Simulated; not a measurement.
# Sn8CO16 at 4 levels of theory: results, times and hardware

The system is a supercell of composition Sn8CO16 with a charge of +1 per cell. A run at the HSE06 level (25 atoms, 1×1×1 shifted k mesh) took 66 s, on 8 threads of an Arm Neoverse V1, building on an earlier run. Every run below took under five minutes.

Cell: 25 atoms, edges of 6.827, 6.827 and 6.476 Å, angles of 90°, 12.07 Å³ per atom. Single points with forces, run with an electronic-structure code. Settings: a 1×1×1 shifted k mesh; spin-polarised; total moment held. Each one ran with 8 threads of an Arm Neoverse V1.

| Method | Basis | Gap (eV) | Largest force (eV/Å) | Net moment (μB) | Wall time | Notes |
| --- | --- | --- | --- | --- | --- | --- |
| LDA | PAW (an earlier set), 420 eV | 0.10 | 0.718 | 1.00 | 4.3 s |  |
| PBE | PAW (an earlier set), 550 eV | 0.13 | 0.024 | 1.00 | 7.5 s |  |
| r²SCAN | PAW (an earlier set), 500 eV | 0.25 | 0.280 | 1.00 | 9.9 s |  |
| HSE06 | PAW (an earlier set), 420 eV | 0.75 | 0.750 | 1.00 | 66 s | started from an earlier run; also populations, field gradients and analysis of states |

No ratio to PBE is drawn for r²SCAN or HSE06, since the runs differ in settings. The gap is 0.65 eV wider with HSE06 than with LDA. At one k point in this cell, the results of HSE06 may be off.

The HSE06 run was launched with `dft run input.yaml --threads 8 --pin off --max-ram 18841MiB --backend cpu --events-out ev --progress --plain --runs-dir out`.

Each time is the wall time of a single run on a shared host, where other jobs can slow it. The program was a development build of December 2026, and later builds may differ in speed. With spin, its times can include a search for a lower state. Gaps lie between the cell's highest filled and lowest empty level on the k mesh. The 1×1×1 mesh is coarse, and a denser one would cost more. Results belong to these settings; their convergence is not shown here.
